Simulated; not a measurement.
# Timings for CH3BClMg: HF and r²SCAN

CH3BClMg (SMILES [BH+][C-]1[MgH2-2][Cl+]1) has 7 atoms, and is taken here with a charge of −1 and with spin multiplicity 1. A run at the r²SCAN-D4/def2-SVPD level (112 basis functions) took 2.1 s, on 2 threads of an Arm Neoverse V1.

Neighbour distances include: Mg–Cl 2.64 Å, C–Cl 1.74 Å, Mg–C 2.23 Å, B–C 1.32 Å. Single points, run with an electronic-structure code. Each one ran with 2 threads of an Arm Neoverse V1.
- r²SCAN-D4 (def2-SVPD, 112 functions; no search from other starts): 2.1 s; energy −724.63069 hartree
- HF (STO-3G, 31 functions): 0.12 s; energy −714.95582 hartree

No cost ratio is given, since the runs differ in settings.

The r²SCAN-D4/def2-SVPD run was launched with `dft run input.yaml --threads 2 --pin off --max-ram 4350MiB --events-out events.jsonl --progress --plain --runs-dir runs`.

Times are wall-clock times, each measured once on a shared host, where other jobs can slow it. The times of the program are those of a development build of December 2026. Unless noted, its times include a search for a lower state from other starts. The results hold for the settings shown, and need not be converged.
